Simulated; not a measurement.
# Timings for CH3AlB: PBE, CCSD(T) and more

CH3AlB has 6 atoms, and is taken here as neutral and with spin multiplicity 2. A run at the CCSD(T)/def2-TZVPP level (146 basis functions) finished in 29 s, on 2 threads of an Arm Neoverse V2. Every run below took under a minute.

Neighbour distances include: Al–C 1.84 Å, Al–B 2.18 Å, B–C 1.46 Å, Al–H 1.84 Å. Single points, run with an electronic-structure code. Settings: def2-TZVPP (146 functions); unrestricted. Each one ran with 2 threads of an Arm Neoverse V2.
- PBE-D4: 2.4 s; energy −306.90937 hartree
- r²SCAN-D4: 5.0 s; energy −307.07178 hartree
- B3LYP-D4: 3.2 s; energy −307.17351 hartree
- PBE0-D4: 2.6 s; energy −306.94038 hartree
- ωB97M-V: 10 s; energy −307.08288 hartree
- CCSD(T) (7 frozen orbitals): 29 s; energy −306.53769 hartree, correlation energy −0.37232 hartree

No ratio to PBE-D4 is drawn for the higher levels, because of different settings or searches for a lower state.

The CCSD(T) run was launched with `dft run in.yaml --threads 2 --pin off --events-out ev --progress --plain --max-ram 4352MiB`.

Each time is the wall time of a single run on a host shared with other jobs, which makes it rough. The program was a development build of December 2026, and later builds may differ in speed. Unless noted, its times include a search for a lower state from other starts. The results hold for the settings shown, and need not be converged.
